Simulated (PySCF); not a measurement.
# What PBE and PBE0 cost for C2H4NaOS

C2H4NaOS has 9 atoms, and is taken here with a charge of +1 and with spin multiplicity 1. A run at the PBE0-D3(BJ)/def2-TZVP level (186 basis functions) finished in 13 s in PySCF, on 1 thread of an Arm Neoverse N1. Every run below took under a minute.

Neighbour distances include: C–S 1.75 Å, Na–O 2.12 Å, C–O 1.23 Å, C–C 1.49 Å. Single points, run with PySCF 2.14.0 (with in-house routines). Settings: def2-TZVP (186 functions); density fitting. Each one ran with 1 thread of an Arm Neoverse N1.
- OPBE: 24 s; energy −714.10751 hartree, HOMO–LUMO gap 4.58 eV
- PBE-D3(BJ): 24 s; energy −713.78363 hartree, HOMO–LUMO gap 4.49 eV
- M06-L: 37 s; energy −714.22327 hartree, HOMO–LUMO gap 5.01 eV
- LC-ωPBE: 24 s; energy −713.96426 hartree, HOMO–LUMO gap 10.82 eV
- PBE0-D3(BJ): 13 s; energy −713.83580 hartree, HOMO–LUMO gap 6.71 eV

At the same numerical settings on the same kind of machine, PBE0-D3(BJ) took about 0.55 times as long as PBE-D3(BJ). A ratio under one can come from fewer iterations or a quieter host. No ratio to PBE-D3(BJ) is drawn for M06-L, since the runs differ in settings.

Each time is the wall time of a single run on a shared host, where other jobs can slow it. The results hold for the settings shown, and need not be converged.
